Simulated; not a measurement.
How long does r²SCAN take for C2H8B2Ca?

C2H8B2Ca has 13 atoms, and is taken here as neutral and with spin multiplicity 1. A run at the r²SCAN-D4/def2-SVP level (120 basis functions) needed 2.9 s, on 2 threads of an Arm Neoverse V2. Every run below took under ten seconds.

Neighbour distances include: Ca–C 2.33 to 2.80 Å, Ca–B 2.35 Å, C–C 1.53 Å, B–C 1.49 to 1.79 Å. Single points, computed with an electronic-structure code. Hardware for each run: 2 threads of an Arm Neoverse V2.

Method     Basis                     Energy (hartree)  Wall time  Notes
r²SCAN-D4  def2-SVP (120 functions)  −807.94487        2.9 s      no search from other starts
HF         STO-3G (41 functions)     −798.04434        0.18 s

No cost ratio is given, since the runs differ in settings.

The r²SCAN-D4/def2-SVP run was launched with:
    dft run input.yaml --threads 2 --pin off --max-ram 4350MiB --events-out events.jsonl --progress --plain --runs-dir runs

Each time is the wall time of a single run on a shared host, where other jobs can slow it. The times of the program are those of a development build of December 2026. Unless noted, its times include a search for a lower state from other starts. Results belong to these settings; their convergence is not shown here.
